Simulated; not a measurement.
# Li4Te2: results and run times by method

Li4Te2 has 6 atoms, and is taken here as neutral and with spin multiplicity 1. A run at the PBE0-D4/def2-TZVPD level (186 basis functions) needed 3.3 s, on 4 threads of an Arm Neoverse V1, building on an earlier run. Every run below took under ten seconds.

Neighbour distances: Li–Te 2.55 to 2.65 Å, Li–Li 2.62 to 3.04 Å. Single points, computed with an electronic-structure code. Settings: def2-TZVPD (186 functions); no search from other starts; core potential; started from an earlier run. Each one ran with 4 threads of an Arm Neoverse V1.

| Method | Energy (hartree) | HOMO–LUMO gap (eV) | Wall time |
| --- | --- | --- | --- |
| PBE-D4 | −566.24307 | 0.91 | 2.4 s |
| r²SCAN-D4 | −566.54124 | 1.30 | 4.5 s |
| PBE0-D4 | −566.29894 | 2.21 | 3.3 s |

No ratio to PBE-D4 is drawn for r²SCAN-D4 or PBE0-D4, because of a start from an earlier run.

The PBE0-D4 run was launched with `dft run in.yaml --threads 4 --pin off --events-out ev --progress --plain --max-ram 3916MiB`.

Each time is the wall time of a single run on a host shared with other jobs, which makes it rough. The times of the program are those of a development build of December 2026. Results belong to these settings; their convergence is not shown here.
